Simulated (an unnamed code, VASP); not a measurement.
# What PBE cost for B27As26H

The system is a supercell of composition B27As26H with a charge of +2 per cell.

Cell: 54 atoms, edges of 10.202 Å, angles of 60°, 13.90 Å³ per atom. Single points with forces, computed with the unnamed code. Settings: a 2×2×2 shifted k mesh; no spin polarisation. Each one ran with one NVIDIA H100 GPU and 2 threads of an AMD EPYC 7R13 (Zen 3).

| Method | Basis | Gap (eV) | Largest force (eV/Å) | Wall time | Notes |
| --- | --- | --- | --- | --- | --- |
| PBE | PAW (an earlier set), 420 eV | 0.21 | 0.008 | 9.8 s | started from an earlier run; also populations and analysis of states |
| r²SCAN | PAW (an earlier set), 500 eV | 0.34 | 0.102 | 10 s |  |

No cost ratio is given, since the runs differ in settings.

The cell is the same as above. Single point with forces and stress, run with VASP 6.6.1. Settings: plane waves to 420 eV with PAW (As, B, H); a 1×1×1 shifted k mesh; no spin polarisation; symmetry off; HSE06 (PRECFOCK = Fast). Result: largest force 0.451 eV/Å.

Each step of the HSE06 run was launched with `mpirun -np 1 vasp_std > vasp.out`.

Times are wall-clock times, each measured once on a shared host, where other jobs can slow it. Other jobs may have used the GPU too. The unnamed code was a development build of December 2026, and later builds may differ in speed. Gaps lie between the cell's highest filled and lowest empty level on the k mesh. The 1×1×1 mesh is coarse, and a denser one would cost more. The results hold for the settings shown, and need not be converged.
